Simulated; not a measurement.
# How long does CCSD(T) take for CHKOS?

CHKOS has 5 atoms, and is taken here as neutral and with spin multiplicity 1. A run at the CCSD(T)/def2-TZVPP level (151 basis functions) finished in 53 s, on 1 thread of an Arm Neoverse V2.

Neighbour distances include: K–S 2.96 Å, K–O 2.48 Å, K–C 2.98 Å, C–S 1.73 Å. Single points, computed with an electronic-structure code. Hardware for each run: 1 thread of an Arm Neoverse V2.

| Method | Basis | Energy (hartree) | Correlation energy (hartree) | HOMO–LUMO gap (eV) | Dipole (D) | Wall time | Notes |
| --- | --- | --- | --- | --- | --- | --- | --- |
| PBE0 | def2-TZVPD (168 functions) | −1111.73920 | – | 4.66 | 7.92 | 7.8 s | also forces |
| CCSD(T) | def2-TZVPP (151 functions) | −1110.90373 | −0.78576 | – | – | 53 s | 12 frozen orbitals |

No ratio is drawn from the two times, since the runs differ in settings.

Another geometry was used too. Neighbour distances include: K–S 2.93 Å, K–O 2.27 Å, K–C 2.85 Å, C–S 1.67 Å. Single point, run with an electronic-structure code. Settings: def2-SVP (75 functions); no search from other starts. r²SCAN-D4 took 2.8 s on 1 thread of an Arm Neoverse V2. Result: energy −1111.70120 hartree.

The CCSD(T)/def2-TZVPP run was launched with `dft run input.yaml --threads 1 --pin off --max-ram 2610MiB --events-out events.jsonl --progress --plain --runs-dir runs`.

Each time is the wall time of a single run on a shared host, where other jobs can slow it. The program was a development build of December 2026, and later builds may differ in speed. Unless noted, its times include a search for a lower state from other starts. Results belong to these settings; their convergence is not shown here.
